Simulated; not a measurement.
# Timings for RuZn15O16: PBE, HSE06 and more

The system is a supercell of composition RuZn15O16 with a charge of +1 per cell. A run at the HSE06 level (32 atoms, 1×1×1 shifted k mesh) took 2.0 min, on 8 threads of an Intel Xeon Platinum 8488C (Sapphire Rapids), building on an earlier run. Every run below took under five minutes.

Cell: 32 atoms, edges of 6.560, 6.560 and 10.588 Å, angles of 90°, 90° and 120°, 12.33 Å³ per atom. Single points with forces, computed with an electronic-structure code. Settings: a 1×1×1 shifted k mesh; spin-polarised; total moment held. Each one ran with 8 threads of an Intel Xeon Platinum 8488C (Sapphire Rapids).

| Method | Basis | Gap (eV) | Largest force (eV/Å) | Net moment (μB) | Wall time | Notes |
| --- | --- | --- | --- | --- | --- | --- |
| LDA | PAW (an earlier set), 420 eV | 0.46 | 0.104 | 5.00 | 7.4 s |  |
| PBE | PAW (an earlier set), 550 eV | 0.75 | 0.005 | 5.00 | 11 s |  |
| r²SCAN | PAW (an earlier set), 500 eV | 1.56 | 0.072 | 5.00 | 14 s |  |
| HSE06 | PAW (an earlier set), 420 eV | 3.00 | 0.316 | 5.00 | 2.0 min | started from an earlier run; also populations, field gradients and analysis of states |

No ratio to PBE is drawn for r²SCAN or HSE06, since the runs differ in settings. From LDA to HSE06 the gap goes from 0.46 to 3.00 eV. At one k point in this cell, the results of HSE06 may be off.

The HSE06 run was launched with `dft run input.yaml --threads 8 --pin off --max-ram 18841MiB --backend cpu --events-out ev --progress --plain --runs-dir out`.

Each time is the wall time of a single run on a shared host, where other jobs can slow it. The times of the program are those of a development build of December 2026. With spin, its times can include a search for a lower state. Gaps lie between the cell's highest filled and lowest empty level on the k mesh. The 1×1×1 mesh is coarse, and a denser one would cost more. Results belong to these settings; their convergence is not shown here.
